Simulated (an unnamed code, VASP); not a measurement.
# Timings for Ti4H: r²SCAN

The system is a slab of composition Ti4H. A run at the r²SCAN level (5 atoms, 11×11×1 k mesh) needed 16 s in the unnamed code, on 2 threads of an Intel Xeon 6975P-C (Granite Rapids).

Cell: 5 atoms, edges of 2.908, 4.112 and 21.154 Å, angles of 90°. Single point with forces, stress and populations, run with VASP 6.6.1. Settings: plane waves to 400 eV with PAW (H, Ti_sv); a 9×7×1 k mesh; spin-polarised; PBE. Result: no gap, largest force 0.347 eV/Å, net moment 0.75 μB.

Another structure of this composition: 5 atoms, edges of 2.816, 2.816 and 25.898 Å, angles of 90°, 90° and 109.5°. Single point with forces, stress and fields on a grid, run with the unnamed code. Settings: plane waves to 500 eV with PAW; an 11×11×1 k mesh; no spin polarisation. r²SCAN took 16 s on 2 threads of an Intel Xeon 6975P-C (Granite Rapids). Result: no gap, largest force 2.407 eV/Å.

The forces show that the atoms are well away from equilibrium.

The r²SCAN run was launched with `dft run input.yaml --threads 2 --pin off --max-ram 5120MiB --backend cpu --events-out ev --progress --plain --runs-dir out`.

Times are wall-clock times, each measured once on a host shared with other jobs, which makes it rough. The times of the unnamed code are those of a development build of December 2026. The results hold for the settings shown, and need not be converged.
